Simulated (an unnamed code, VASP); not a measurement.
Cd4Ga4As4S4 at 3 levels of theory: results, times and hardware

The system is an interface cell of composition Cd4Ga4As4S4. A run at the HSE06 level (16 atoms, 4×4×2 k mesh) needed 8.1 min in the unnamed code, on 4 threads of an AMD EPYC 7R43 (Zen 3).

Cell: 16 atoms, edges of 4.191, 5.927 and 16.369 Å, angles of 90°. Single points with fields on a grid, run with the unnamed code. Settings: no spin polarisation. Each run used 4 threads of an AMD EPYC 7R43 (Zen 3).

Method  Basis                         k mesh  Gap (eV)  Largest force (eV/Å)  Wall time  Notes
r²SCAN  PAW (an earlier set), 500 eV  6×4×2   0.56      0.093                 62 s       also forces
HSE06   PAW (an earlier set), 420 eV  4×4×2   0.92      –                     8.1 min

No cost ratio is given, since the runs differ in settings.

The cell is the same as above. Single points with forces and stress, run with VASP 6.6.1. Settings: a 6×4×2 k mesh; no spin polarisation. Each run used 1 MPI rank on an AMD EPYC (Zen 5).

Method  Basis                          Gap (eV)  Largest force (eV/Å)  Notes
PBE     PAW (As, Cd, Ga_d, S), 400 eV  0.14      0.020
r²SCAN  PAW (As, Cd, Ga_d, S), 440 eV  0.55      0.106                 also fields on a grid

The HSE06 run was launched with:
    dft run input.yaml --threads 4 --pin off --max-ram 10240MiB --backend cpu --events-out ev --progress --plain --runs-dir out

Times are wall-clock times, each measured once on a host shared with other jobs, which makes it rough. The unnamed code was a development build of December 2026, and later builds may differ in speed. Gaps lie between the cell's highest filled and lowest empty level on the k mesh. Results belong to these settings; their convergence is not shown here.
